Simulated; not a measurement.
# The cost of calculations on C7H7ClO

C7H7ClO (SMILES C=C1C=C(Cl)C(=CO)C1) has 16 atoms, and is taken here as neutral and with spin multiplicity 1. A run at the CCSD(T)/def2-SVP level (165 basis functions) needed 2.7 min, on 2 threads of an Arm Neoverse V2. Every run below took under five minutes.

Neighbour distances include: C–Cl 1.75 Å, C–O 1.34 Å, C–C 1.34 to 1.53 Å, O–H 0.97 Å. Single points, run with an electronic-structure code. Each one ran with 2 threads of an Arm Neoverse V2.

| Method | Basis | Energy (hartree) | Correlation energy (hartree) | Wall time | Notes |
| --- | --- | --- | --- | --- | --- |
| MP2 | def2-TZVPP (388 functions) | −805.13815 | −1.54105 | 38 s | 13 frozen orbitals |
| CCSD(T) | def2-SVP (165 functions) | −804.40523 | −1.35272 | 2.7 min | 13 frozen orbitals |

No ratio is drawn from the two times, since the runs differ in settings.

Another geometry was used too. Neighbour distances include: C–Cl 1.73 Å, C–O 1.34 Å, C–C 1.33 to 1.51 Å, O–H 0.97 Å. Single point, computed with an electronic-structure code. Settings: def2-SVP (165 functions); no search from other starts. r²SCAN-D4 took 5.7 s on 2 threads of an Arm Neoverse V2. Result: energy −805.71270 hartree, HOMO–LUMO gap 2.98 eV.

The CCSD(T)/def2-SVP run was launched with `dft run input.yaml --threads 2 --pin off --max-ram 5220MiB --events-out events.jsonl --progress --plain --runs-dir runs`.

Each time is the wall time of a single run on a host shared with other jobs, which makes it rough. The program was a development build of December 2026, and later builds may differ in speed. Unless noted, its times include a search for a lower state from other starts. The results hold for the settings shown, and need not be converged.
